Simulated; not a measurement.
# CH6CuNS: results and run times by method

CH6CuNS has 10 atoms, and is taken here as neutral and with spin multiplicity 1. A run at the CCSD(T)/def2-TZVP level (180 basis functions) finished in 29 s, on 4 threads of an Intel Xeon Platinum 8259CL (Cascade Lake), building on an earlier run.

Neighbour distances include: Cu–S 2.14 Å, Cu–N 1.96 Å, C–S 1.83 Å, N–H 1.02 Å. Single points, run with an electronic-structure code. Settings: def2-TZVP (180 functions); no search from other starts; started from an earlier run. Hardware for each run: 4 threads of an Intel Xeon Platinum 8259CL (Cascade Lake).

| Method | Energy (hartree) | Correlation energy (hartree) | HOMO–LUMO gap (eV) | Dipole (D) | Wall time | Notes |
| --- | --- | --- | --- | --- | --- | --- |
| BLYP-D4 | −2135.36355 | – | 2.15 | – | 1.6 s |  |
| PBE-D4 | −2134.76752 | – | 2.30 | 7.75 | 2.0 s | also forces |
| B97M-V | −2134.84625 | – | 2.67 | – | 6.0 s |  |
| r²SCAN-D4 | −2135.20420 | – | 3.04 | – | 2.7 s |  |
| HF | −2132.36621 | – | 8.92 | – | 1.4 s |  |
| PBE0-D4 | −2134.80331 | – | 4.19 | – | 2.4 s |  |
| ωB97M-V | −2135.12824 | – | 7.67 | – | 6.5 s |  |
| ωB97X-V | −2135.04393 | – | 8.23 | – | 6.0 s |  |
| RPA@PBE | −2133.78217 | −1.49404 | – | – | 3.1 s | 16 frozen orbitals |
| CCSD(T) | −2133.40758 | −1.04136 | – | – | 29 s | 16 frozen orbitals |

No ratio to PBE-D4 is drawn for the higher levels, since the runs differ in settings.

The CCSD(T) run was launched with `dft run in.yaml --threads 4 --pin off --events-out ev --progress --plain --max-ram 3916MiB`.

Times are wall-clock times, each measured once on a host shared with other jobs, which makes it rough. The program was a development build of December 2026, and later builds may differ in speed. Results belong to these settings; their convergence is not shown here.
